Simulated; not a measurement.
# The cost of calculations on FeIn15P16

The system is a supercell of composition FeIn15P16. A run at the HSE06 level (32 atoms, 1×1×1 shifted k mesh) took 43 s, on one NVIDIA H100 GPU and 2 threads of an AMD EPYC 7R13 (Zen 3), building on an earlier run. Every run below took under a minute.

Cell: 32 atoms, edges of 10.233 Å, angles of 109.5°, 25.78 Å³ per atom. Single points with forces, run with an electronic-structure code. Settings: a 1×1×1 shifted k mesh; spin-polarised; total moment held. Each one ran with one NVIDIA H100 GPU and 2 threads of an AMD EPYC 7R13 (Zen 3).
- PBE (plane waves to 550 eV with PAW (an earlier set)): 3.5 s; gap 0.09 eV, largest force 0.006 eV/Å, net moment 3.00 μB
- r²SCAN (plane waves to 500 eV with PAW (an earlier set)): 4.3 s; gap 0.02 eV, largest force 0.444 eV/Å, net moment 3.00 μB
- HSE06 (plane waves to 420 eV with PAW (an earlier set); started from an earlier run; also populations, field gradients and analysis of states): 43 s; largest force 0.982 eV/Å

No ratio to PBE is drawn for r²SCAN or HSE06, since the runs differ in settings. At one k point in this cell, the results of HSE06 may be off.

Each time is the wall time of a single run on a host shared with other jobs, which makes it rough. Other jobs may have used the GPU too. The program was a development build of December 2026, and later builds may differ in speed. With spin, its times can include a search for a lower state. Gaps lie between the cell's highest filled and lowest empty level on the k mesh. The 1×1×1 mesh is coarse, and a denser one would cost more. Some runs may not have reached the lowest state. The results hold for the settings shown, and need not be converged.
